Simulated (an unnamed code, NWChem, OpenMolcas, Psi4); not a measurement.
# CH3In: results and run times by method

CH3In has 5 atoms, and is taken here with a charge of +1 and with spin multiplicity 2. A run at the CCSD(T)/def2-SVPD level (76 basis functions) took 19 s in the unnamed code, on 1 thread of an Arm Neoverse V1.

Neighbour distances: In–C 2.24 Å, C–H 1.10 Å. Single points, computed with the unnamed code. Settings: def2-SVPD (76 functions); unrestricted; core potential. Each run used 1 thread of an Arm Neoverse V1.

| Method | Energy (hartree) | Correlation energy (hartree) | Wall time | Notes |
| --- | --- | --- | --- | --- |
| PBE | −229.67090 | – | 7.2 s |  |
| SVWN5 | −229.01556 | – | 4.5 s |  |
| r²SCAN | −229.76902 | – | 16 s |  |
| HF | −228.54789 | – | 2.8 s |  |
| HSE06 | −229.67401 | – | 9.9 s |  |
| PBE0 | −229.67755 | – | 9.3 s |  |
| ωB97M-V | −229.64077 | – | 67 s |  |
| B2PLYP | −229.40745 | – | 12 s | 5 frozen orbitals |
| MP2 | −228.74473 | −0.19684 | 2.9 s | 5 frozen orbitals |
| RPA@PBE | −228.89583 | −0.37116 | 13 s | 5 frozen orbitals |
| CCSD(T) | −228.78234 | −0.23445 | 19 s | 5 frozen orbitals |

No ratio to PBE is drawn for the higher levels, because of different settings or searches for a lower state. MP2 gives 84 % of the correlation energy of CCSD(T).

The geometry is the same as above. Single points, computed with Psi4 1.11. Settings: def2-SVPD (76 functions); unrestricted; core potential. Each run used 1 thread of an Intel Xeon at 2.5 GHz (Skylake/Cascade Lake).

| Method | Energy (hartree) | Correlation energy (hartree) | Notes |
| --- | --- | --- | --- |
| BLYP | −229.66647 | – | also forces |
| M06-L | −229.86750 | – | also forces |
| M06-2X | −229.63586 | – | also forces |
| B2PLYP | −229.40745 | – | 5 frozen orbitals; density fitting for correlation |
| MP2 | −228.74473 | −0.19684 | 5 frozen orbitals |
| MP3 | −228.76766 | −0.21976 | 5 frozen orbitals |
| CCSD(T) | −228.78234 | −0.23445 | 5 frozen orbitals |

MP2 gives 84 % of the correlation energy of CCSD(T).

The geometry is the same as above. Single points, computed with OpenMolcas 26.06. Settings: def2-SVPD (76 functions); core potential. Each one ran with 1 thread of an Arm Neoverse V1.

| Method | Energy (hartree) | Notes |
| --- | --- | --- |
| PBE | −229.67090 | unrestricted |
| r²SCAN | −229.76894 | unrestricted |
| HF | −228.54789 | unrestricted |
| B3LYP | −229.80015 | unrestricted |
| CCSD(T) | −228.78239 | 5 frozen orbitals; restricted open-shell |

The geometry is the same as above. Single points, run with NWChem 7.3.0. Settings: def2-SVPD (76 functions); unrestricted; core potential. Hardware for each run: 1 thread of an AMD EPYC 9R45 (Zen 5).

| Method | Energy (hartree) | Correlation energy (hartree) | Notes |
| --- | --- | --- | --- |
| PBE | −229.67090 | – |  |
| HF | −228.54789 | – |  |
| PBE0 | −229.67755 | – |  |
| MP2 | −228.74473 | −0.19684 | 5 frozen orbitals |

The CCSD(T) (unnamed code) run was launched with `dft run molecule.yaml --threads 1 --pin off --max-ram 3480MiB --events-out events.jsonl --progress --plain --runs-dir runs`.

Times are wall-clock times, each measured once on a host shared with other jobs, which makes it rough. The unnamed code was a development build of December 2026, and later builds may differ in speed. Unless noted, its times include a search for a lower state from other starts. Results belong to these settings; their convergence is not shown here.
